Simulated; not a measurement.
# How long does r²SCAN take for C2H7B2?

C2H7B2 (SMILES BB[CH+]C) has 11 atoms, and is taken here with a charge of +1 and with spin multiplicity 1. A run at the r²SCAN-D4/def2-SVP level (91 basis functions) needed 1.3 s, on 2 threads of an Arm Neoverse V1.

Neighbour distances include: C–C 1.45 Å, B–C 1.46 Å, B–B 1.62 Å, C–H 1.09 to 1.10 Å. Single points, run with an electronic-structure code. Each run used 2 threads of an Arm Neoverse V1.

| Method | Basis | Energy (hartree) | Wall time | Notes |
| --- | --- | --- | --- | --- |
| r²SCAN-D4 | def2-SVP (91 functions) | −129.55173 | 1.3 s | no search from other starts |
| HF | STO-3G (27 functions) | −127.32928 | 0.12 s |  |

No ratio is drawn from the two times, since the runs differ in settings.

The r²SCAN-D4/def2-SVP run was launched with `dft run input.yaml --threads 2 --pin off --max-ram 4350MiB --events-out events.jsonl --progress --plain --runs-dir runs`.

Times are wall-clock times, each measured once on a host shared with other jobs, which makes it rough. The times of the program are those of a development build of December 2026. Unless noted, its times include a search for a lower state from other starts. The results hold for the settings shown, and need not be converged.
